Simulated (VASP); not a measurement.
# What PBE and r²SCAN cost for Si26C27N

The system is a supercell of composition Si26C27N with a charge of +1 per cell. A run at the r²SCAN level (54 atoms, 3×3×3 k mesh) took 54 min in VASP, with 1 MPI rank on an AMD EPYC (Zen 5).

Cell: 54 atoms, edges of 9.245 Å, angles of 60°, 10.35 Å³ per atom. Single points with forces and stress, run with VASP 6.6.1. Settings: a 3×3×3 k mesh; no spin polarisation. Hardware for each run: 1 MPI rank on an AMD EPYC (Zen 5).

| Method | Basis | Largest force (eV/Å) | Wall time | Notes |
| --- | --- | --- | --- | --- |
| PBE | PAW (C, N, Si), 520 eV | 0.011 | 11 min |  |
| r²SCAN | PAW (C, N, Si), 580 eV | 0.276 | 54 min | also field gradients |

No ratio is drawn from the two times, since the runs differ in settings. The time of r²SCAN includes a first step with PBE, which took 12 min.

Each step of the r²SCAN run was launched with `mpirun -np 1 vasp_std > vasp.out`.

Each time is the wall time of a single run on a host shared with other jobs, which makes it rough. The results hold for the settings shown, and need not be converged.
